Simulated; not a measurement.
# Timings for C3H9In: HF and r²SCAN

C3H9In has 13 atoms, and is taken here as neutral and with spin multiplicity 1. A run at the r²SCAN-D4/def2-SVP level (113 basis functions) finished in 2.7 s, on 2 threads of an Arm Neoverse V1. Every run below took under ten seconds.

Neighbour distances: C–C 1.52 Å, In–H 2.15 Å, C–H 1.09 to 1.10 Å. No bond of normal length joins C3H8 and InH, which come within 2.58 Å. Single points, run with an electronic-structure code. Each one ran with 2 threads of an Arm Neoverse V1.
- r²SCAN-D4 (def2-SVP, 113 functions; no search from other starts; core potential): 2.7 s; energy −309.73673 hartree
- HF (STO-3G, 51 functions): 0.53 s; energy −5800.21917 hartree

No cost ratio is given, since the runs differ in settings.

The r²SCAN-D4/def2-SVP run was launched with `dft run input.yaml --threads 2 --pin off --max-ram 4350MiB --events-out events.jsonl --progress --plain --runs-dir runs`.

Times are wall-clock times, each measured once on a shared host, where other jobs can slow it. The program was a development build of December 2026, and later builds may differ in speed. Unless noted, its times include a search for a lower state from other starts. Results belong to these settings; their convergence is not shown here.
